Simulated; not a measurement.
# What PBE and CCSD(T) cost for AlH2BrF2

AlH2BrF2 has 6 atoms, and is taken here as neutral and with spin multiplicity 1. A run at the CCSD(T)/def2-TZVPP level (180 basis functions) took 49 s, on 4 threads of an Arm Neoverse V1.

Neighbour distances: Al–Br 2.23 Å, Al–F 1.64 Å, H–H 0.76 Å. No bond of normal length joins AlBrF2 and H2, which come within 2.18 Å. The geometry need not be a minimum. Single points, computed with an electronic-structure code. Each one ran with 4 threads of an Arm Neoverse V1.

| Method | Basis | Energy (hartree) | Correlation energy (hartree) | HOMO–LUMO gap (eV) | Wall time | Notes |
| --- | --- | --- | --- | --- | --- | --- |
| LDA | def2-TZVPP (180 functions) | −3011.87079 | – | – | 0.70 s |  |
| PBE-D4 | def2-TZVPP (180 functions) | −3017.05596 | – | – | 1.2 s |  |
| B97M-V | def2-TZVPP (180 functions) | −3017.17829 | – | – | 6.0 s |  |
| r²SCAN-D4 | def2-TZVPP (180 functions) | −3017.65432 | – | – | 2.8 s |  |
| HF | STO-3G (39 functions) | −2981.02640 | – | – | 0.10 s |  |
| B3LYP-D4 | def2-TZVPP (180 functions) | −3017.83459 | – | – | 1.9 s |  |
| PBE0-D4 | def2-TZVPP (180 functions) | −3017.16939 | – | 8.36 | 1.7 s |  |
| ωB97M-V | def2-TZVPP (180 functions) | −3017.56291 | – | – | 5.5 s |  |
| B2PLYP | def2-TZVPP (180 functions) | −3017.17414 | – | – | 3.1 s | 16 frozen orbitals |
| MP2 | def2-QZVPP (333 functions) | −3016.00147 | −1.25323 | – | 9.0 s | 16 frozen orbitals |
| RPA@PBE | def2-TZVPP (180 functions) | −3015.95208 | −1.32666 | – | 2.6 s | 16 frozen orbitals |
| CCSD(T) | def2-TZVPP (180 functions) | −3015.59562 | −0.91498 | – | 49 s | 16 frozen orbitals |

With matching settings and hardware, B2PLYP/def2-TZVPP took about 2.4 times as long as PBE-D4/def2-TZVPP, RPA@PBE/def2-TZVPP about 2.1 times and CCSD(T)/def2-TZVPP about 39 times. No ratio to PBE-D4/def2-TZVPP is drawn for MP2/def2-QZVPP, since the runs differ in settings.

The CCSD(T)/def2-TZVPP run was launched with `dft run in.yaml --threads 4 --pin off --events-out ev --progress --plain --max-ram 9574MiB`.

Times are wall-clock times, each measured once on a shared host, where other jobs can slow it. The program was a development build of December 2026, and later builds may differ in speed. Unless noted, its times include a search for a lower state from other starts. The results hold for the settings shown, and need not be converged.
